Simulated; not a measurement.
WH2ClF3: results and run times by method

WH2ClF3 has 7 atoms, and is taken here as neutral and with spin multiplicity 1. A geometry optimisation at the B3LYP/def2-SVP level (102 basis functions) needed 35 s, on 2 threads of an Intel Xeon 6975P-C (Granite Rapids).

Neighbour distances at the start: W–Cl 2.31 Å, W–F 1.84 to 1.85 Å, W–H 1.71 Å, F–H 0.92 Å. No bond of normal length joins WHClF2 and HF, which come within 2.12 Å. Geometry optimisation, run with an electronic-structure code. Settings: def2-SVP (102 functions); core potential. B3LYP took 35 s on 2 threads of an Intel Xeon 6975P-C (Granite Rapids). Result: energy −827.76200 hartree, dipole 2.13 D.

Neighbour distances at the start: W–Cl 2.27 Å, W–F 1.84 Å, W–H 1.69 Å, F–H 0.93 Å. No bond of normal length joins WHClF2 and HF, which come within 2.92 Å. Geometry optimisation, computed with an electronic-structure code. Settings: def2-SVP (102 functions); core potential. PBE took 7.6 s on 2 threads of an Intel Xeon 6975P-C (Granite Rapids). Result: energy −827.31285 hartree, dipole 2.95 D.

The B3LYP run was launched with:
    dft run input.yaml --threads 2 --pin off --max-ram 3072MiB --backend cpu --events-out ev --progress --plain --runs-dir out

Each time is the wall time of a single run on a shared host, where other jobs can slow it. The program was a development build of December 2026, and later builds may differ in speed. Unless noted, its times include a search for a lower state from other starts. The results hold for the settings shown, and need not be converged.
